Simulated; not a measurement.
How long does r²SCAN take for C5H6O?

C5H6O (SMILES C=C1COC1=C) has 12 atoms, and is taken here as neutral and with spin multiplicity 1. A run at the r²SCAN-D4/def2-SVP level (114 basis functions) needed 2.2 s, on 2 threads of an Arm Neoverse V2. Every run below took under ten seconds.

Neighbour distances: C–O 1.39 to 1.44 Å, C–C 1.32 to 1.51 Å, C–H 1.07 to 1.09 Å. Single points, computed with an electronic-structure code. Each one ran with 2 threads of an Arm Neoverse V2.

Method     Basis                     Energy (hartree)  Wall time  Notes
r²SCAN-D4  def2-SVP (114 functions)  −268.92488        2.2 s      no search from other starts
HF         STO-3G (36 functions)     −264.25984        0.16 s

No cost ratio is given, since the runs differ in settings.

The r²SCAN-D4/def2-SVP run was launched with:
    dft run input.yaml --threads 2 --pin off --max-ram 4350MiB --events-out events.jsonl --progress --plain --runs-dir runs

Times are wall-clock times, each measured once on a shared host, where other jobs can slow it. The program was a development build of December 2026, and later builds may differ in speed. Unless noted, its times include a search for a lower state from other starts. The results hold for the settings shown, and need not be converged.
